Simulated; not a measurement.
What PBE and CCSD(T) cost for C3H10AlS

C3H10AlS has 15 atoms, and is taken here as neutral and with spin multiplicity 2. A run at the CCSD(T)/def2-TZVPP level (317 basis functions) finished in 19 s, on one NVIDIA H100 GPU and 5 threads of an AMD EPYC 7R13 (Zen 3). Every run below took under a minute.

Neighbour distances: Al–S 2.24 Å, Al–C 1.96 to 2.31 Å, S–H 1.34 Å, C–H 1.08 to 1.10 Å. Single points, computed with an electronic-structure code. Settings: unrestricted.

Method     Basis                       Energy (hartree)  Correlation energy (hartree)  Wall time  Hardware                                            Notes
BLYP-D4    def2-TZVPP (317 functions)  −760.97214        –                             13 s       1 × NVIDIA H100 + 5 threads, AMD EPYC 7R13 (Zen 3)
PBE-D4     def2-TZVPP (317 functions)  −760.54907        –                             21 s       1 × NVIDIA H100 + 5 threads, AMD EPYC 7R13 (Zen 3)
B97M-V     def2-TZVPP (317 functions)  −760.87144        –                             14 s       1 × NVIDIA H100 + 5 threads, AMD EPYC 7R13 (Zen 3)
r²SCAN-D4  def2-TZVPP (317 functions)  −760.90309        –                             6.5 s      1 × NVIDIA H100 + 5 threads, AMD EPYC 7R13 (Zen 3)
HF         STO-3G (43 functions)       −750.23123        –                             0.85 s     5 threads, AMD EPYC 7R13 (Zen 3)
B3LYP-D4   def2-TZVPP (317 functions)  −761.09778        –                             15 s       1 × NVIDIA H100 + 5 threads, AMD EPYC 7R13 (Zen 3)
PBE0-D4    def2-TZVPP (317 functions)  −760.62769        –                             11 s       1 × NVIDIA H100 + 5 threads, AMD EPYC 7R13 (Zen 3)
ωB97M-V    def2-TZVPP (317 functions)  −760.89771        –                             9.0 s      1 × NVIDIA H100 + 5 threads, AMD EPYC 7R13 (Zen 3)
B2PLYP     def2-TZVPP (317 functions)  −760.65612        –                             13 s       1 × NVIDIA H100 + 5 threads, AMD EPYC 7R13 (Zen 3)  13 frozen orbitals
MP2        def2-QZVPP (611 functions)  −759.81482        −0.84293                      12 s       1 × NVIDIA H100 + 5 threads, AMD EPYC 7R13 (Zen 3)  13 frozen orbitals
RPA@PBE    def2-TZVPP (317 functions)  −760.28914        −1.41120                      14 s       1 × NVIDIA H100 + 5 threads, AMD EPYC 7R13 (Zen 3)  13 frozen orbitals
CCSD(T)    def2-TZVPP (317 functions)  −759.84271        −0.89512                      19 s       1 × NVIDIA H100 + 5 threads, AMD EPYC 7R13 (Zen 3)  13 frozen orbitals

No ratio to PBE-D4/def2-TZVPP is drawn for the higher levels, because of different settings or searches for a lower state. A busy host probably lengthened several of these runs.

The CCSD(T)/def2-TZVPP run was launched with:
    dft run in.yaml --threads 5 --pin off --events-out ev --progress --plain --max-ram 66560MiB --backend cuda --devices 0, --max-vram 37GiB

Times are wall-clock times, each measured once on a shared host, where other jobs can slow it. Other jobs may have used the GPU too. The times of the program are those of a development build of December 2026. Unless noted, its times include a search for a lower state from other starts. Results belong to these settings; their convergence is not shown here.
